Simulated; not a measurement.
# What PBE and CCSD(T) cost for GeSiH4OClF

GeSiH4OClF (SMILES [OH][GeH]([F])[SiH2]Cl) has 9 atoms, and is taken here as neutral and with spin multiplicity 1. A run at the CCSD(T)/def2-TZVPP level (250 basis functions) finished in 2.1 min, on 4 threads of an Intel Xeon Platinum 8375C (Ice Lake).

Neighbour distances include: Ge–Si 2.40 Å, Ge–F 1.75 Å, Ge–O 1.76 Å, Si–Cl 2.06 Å. Single points, computed with an electronic-structure code. Hardware for each run: 4 threads of an Intel Xeon Platinum 8375C (Ice Lake).

| Method | Basis | Energy (hartree) | Correlation energy (hartree) | HOMO–LUMO gap (eV) | Dipole (D) | Wall time | Notes |
| --- | --- | --- | --- | --- | --- | --- | --- |
| PBE-D4 | def2-TZVPP (250 functions) | −3003.56830 | – | 5.11 | 2.25 | 2.1 s | also forces |
| r²SCAN-D4 | def2-TZVPP (250 functions) | −3004.25218 | – | 5.70 | 2.37 | 3.5 s | also forces |
| PBE0-D4 | def2-TZVPP (250 functions) | −3003.68657 | – | 7.21 | – | 2.8 s |  |
| ωB97M-V | def2-TZVPP (250 functions) | −3004.18110 | – | 11.09 | 2.51 | 9.0 s | also forces |
| ωB97X-V | def2-TZVPP (250 functions) | −3004.02930 | – | 11.54 | – | 6.5 s |  |
| B2PLYP | def2-TZVPP (250 functions) | −3003.67281 | – | – | – | 4.7 s | 21 frozen orbitals |
| MP2 | def2-QZVPP (463 functions) | −3002.12113 | −1.39075 | – | – | 17 s | 21 frozen orbitals |
| CCSD(T) | def2-TZVPP (250 functions) | −3001.78503 | −1.12727 | – | – | 2.1 min | 21 frozen orbitals |

At the same numerical settings on the same kind of machine, r²SCAN-D4/def2-TZVPP took about 1.6 times as long as PBE-D4/def2-TZVPP, and ωB97M-V/def2-TZVPP about 4.3 times. No ratio to PBE-D4/def2-TZVPP is drawn for the other higher levels, since the runs differ in settings.

The CCSD(T)/def2-TZVPP run was launched with `dft run in.yaml --threads 4 --pin off --events-out ev --progress --plain --max-ram 10444MiB`.

Times are wall-clock times, each measured once on a host shared with other jobs, which makes it rough. The times of the program are those of a development build of December 2026. Unless noted, its times include a search for a lower state from other starts. Results belong to these settings; their convergence is not shown here.
